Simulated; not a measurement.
Timings for Ti2H4O4Cl4: PBE, CCSD(T) and more

Ti2H4O4Cl4 has 14 atoms, and is taken here as neutral and with spin multiplicity 1. A run at the CCSD(T)/def2-TZVPP level needed 56 s, on one NVIDIA H100 GPU and 4 threads of an AMD EPYC 7R13 (Zen 3). Every run below took under a minute.

Neighbour distances include: Ti–Ti 3.42 Å, Ti–Cl 2.17 to 2.67 Å, Ti–O 1.76 to 1.90 Å, Ti–H 2.24 Å. The geometry comes from a search for a transition state. Single points, run with an electronic-structure code. Settings: def2-TZVPP. Each run used one NVIDIA H100 GPU and 4 threads of an AMD EPYC 7R13 (Zen 3).

Method     Energy (hartree)  Dipole (D)  Wall time  Notes
LDA        −3831.64922       3.86        2.6 s      also forces
PBE-D4     −3842.28963       3.88        2.4 s      also forces
B97M-V     −3842.75856       3.93        3.9 s      also forces
r²SCAN-D4  −3843.45848       3.96        3.6 s      also forces
B3LYP-D4   −3843.86067       3.86        2.9 s      also forces
PBE0-D4    −3842.41915       3.91        3.0 s      also forces
ωB97M-V    −3843.42916       3.94        4.8 s      also forces
B2PLYP     −3842.71244       –           3.7 s
MP2        −3839.85593       –           2.5 s
CCSD(T)    −3840.02932       –           56 s

No ratio to PBE-D4 is drawn for the higher levels, because of different settings or a GPU on a shared host.

Times are wall-clock times, each measured once on a shared host, where other jobs can slow it. Other jobs may have used the GPU too. The times of the program are those of a development build of December 2026. Unless noted, its times include a search for a lower state from other starts. Results belong to these settings; their convergence is not shown here.
